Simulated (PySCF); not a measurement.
# What KT2 and B97-2 cost for C7H6N2O

C7H6N2O (SMILES C=NC(OC)=C1C=C1C#N) has 16 atoms, and is taken here as neutral and with spin multiplicity 1. An NMR calculation at the B97-2/pcSseg-1 level (200 basis functions) finished in 57 s in PySCF, on 1 thread of an Arm Neoverse N1. Every run below took under a minute.

Neighbour distances: C–O 1.38 to 1.40 Å, C–N 1.15 to 1.37 Å, C–C 1.33 to 1.49 Å, C–H 1.06 to 1.09 Å. NMR calculation, run with PySCF 2.14.0 (with in-house routines). Settings: pcSseg-1 (200 functions); density fitting. B97-2 took 57 s on 1 thread of an Arm Neoverse N1. Result: mean C shielding 69.4 ppm, mean H shielding 26.07 ppm, HOMO–LUMO gap 3.18 eV.

The geometry is the same as above. TDDFT calculation with polarisability, run with PySCF 2.14.0 (with in-house routines). Settings: 6-31++G** (216 functions); density fitting; continuum solvent, dimethylsulfoxide. KT2 (3 singlets and 5 triplets) took 50 s on 1 thread of an Arm Neoverse N1. Result: lowest singlet excitation 2.20 eV, HOMO–LUMO gap 1.78 eV.

Times are wall-clock times, each measured once on a shared host, where other jobs can slow it. Results belong to these settings; their convergence is not shown here.
